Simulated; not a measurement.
# What PBEsol and HSE06 cost for Al49O71

The system is a supercell of composition Al49O71 with a charge of −1 per cell. A run at the HSE06 level (120 atoms, 1×1×1 shifted k mesh) finished in 21 s, on one NVIDIA GB200 GPU and 8 threads of an Arm Neoverse V2. Every run below took under a minute.

Cell: 120 atoms, edges of 9.548, 9.548 and 13.014 Å, angles of 90°, 90° and 120°, 8.56 Å³ per atom. Single point with forces, populations and analysis of states, run with an electronic-structure code. Settings: plane waves to 420 eV with PAW; a 1×1×1 shifted k mesh; no spin polarisation; symmetry off. HSE06 took 21 s on one NVIDIA GB200 GPU and 8 threads of an Arm Neoverse V2. Result: gap 2.53 eV, largest force 0.201 eV/Å.

Starting cell: 120 atoms, edges of 9.548, 9.548 and 13.014 Å, angles of 90°, 90° and 120°, 8.56 Å³ per atom. Its atoms' positions may differ from those above. Relaxation of the atoms, run with an electronic-structure code. Further output: populations. Settings: plane waves to 420 eV with PAW; a 1×1×1 shifted k mesh; no spin polarisation; symmetry off. PBEsol took 18 s on one NVIDIA GB200 GPU and 8 threads of an Arm Neoverse V2. Result: gap 1.52 eV.

The HSE06 run was launched with `dft run in.yaml --threads 8 --pin off --max-ram 118750MiB --runs-dir r --events-out ev --progress --plain --backend cuda --devices 0, --max-vram 170GiB`.

Times are wall-clock times, each measured once on a host shared with other jobs, which makes it rough. Other jobs may have used the GPU too. The program was a development build of December 2026, and later builds may differ in speed. Gaps lie between the cell's highest filled and lowest empty level on the k mesh. The 1×1×1 mesh is coarse, and a denser one would cost more. Results belong to these settings; their convergence is not shown here.
